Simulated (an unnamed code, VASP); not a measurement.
# How long does HSE06 take for AlB3Sb4?

The system is a crystal of composition AlB3Sb4. A run at the HSE06 level (8 atoms, 4×4×2 k mesh) finished in 59 s in the unnamed code, on 4 threads of an Intel Xeon Platinum 8488C (Sapphire Rapids).

Cell: 8 atoms, space group P-4m2, edges of 3.852, 3.852 and 11.150 Å, angles of 90°, 20.68 Å³ per atom. Single points with forces, stress and bands on a path, run with the unnamed code. Settings: no spin polarisation. Each one ran with 4 threads of an Intel Xeon Platinum 8488C (Sapphire Rapids).
- PBE (plane waves to 420 eV with PAW; 6×6×2 mesh): 7.4 s; gap 0.14 eV, pressure 1.2 GPa, largest force 0.101 eV/Å
- r²SCAN (plane waves to 500 eV with PAW; 6×6×2 mesh): 5.4 s; gap 0.27 eV, pressure 0.0 GPa, largest force 0.000 eV/Å
- HSE06 (plane waves to 420 eV with PAW; 4×4×2 mesh): 59 s; gap 0.67 eV, pressure −0.9 GPa, largest force 0.104 eV/Å

No ratio to PBE is drawn for r²SCAN or HSE06, since the runs differ in settings.

Starting cell: 8 atoms, space group P-4m2, edges of 3.870, 3.870 and 11.208 Å, angles of 90°, 20.98 Å³ per atom. Relaxation of cell and atoms, computed with VASP 6.6.1. Settings: plane waves to 550 eV with PAW (Al, B, Sb); a 6×6×2 k mesh; no spin polarisation; r²SCAN. Result: relaxed volume 20.77 Å³/atom, gap 0.27 eV.

r²SCAN includes a first relaxation with PBE.

The HSE06 run was launched with `dft run input.yaml --threads 4 --pin off --max-ram 6451MiB --backend cpu --events-out ev --progress --plain --runs-dir out`.

Times are wall-clock times, each measured once on a host shared with other jobs, which makes it rough. The times of the unnamed code are those of a development build of December 2026. Gaps are read on the k mesh, which can miss the band edges. The results hold for the settings shown, and need not be converged.
